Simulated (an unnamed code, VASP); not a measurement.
# Timings for Ga5As5: HSE06

The system is a slab of composition Ga5As5. A run at the HSE06 level (10 atoms, 4×4×1 k mesh) needed 5.7 min in the unnamed code, on 5 threads of an Intel Xeon at 2.3 GHz.

Cell: 10 atoms, edges of 5.658, 4.001 and 24.472 Å, angles of 90°. Single point, computed with the unnamed code. Settings: plane waves to 420 eV with PAW (an earlier set); a 4×4×1 k mesh; no spin polarisation. HSE06 took 5.7 min on 5 threads of an Intel Xeon at 2.3 GHz. Result: gap 1.30 eV.

Another structure of this composition, at the start: 10 atoms, edges of 5.654, 3.998 and 23.996 Å, angles of 90°. Relaxation of the atoms, run with VASP 6.6.1. Settings: plane waves to 520 eV with PAW (As, Ga_d); a 4×6×1 k mesh; no spin polarisation; PBEsol. Result: gap 0.65 eV.

The HSE06 run was launched with `dft run input.yaml --threads 5 --pin off --max-ram 4608MiB --backend cpu --events-out ev --progress --plain --runs-dir out`.

Each time is the wall time of a single run on a host shared with other jobs, which makes it rough. The unnamed code was a development build of December 2026, and later builds may differ in speed. Gaps lie between the cell's highest filled and lowest empty level on the k mesh. Results belong to these settings; their convergence is not shown here.
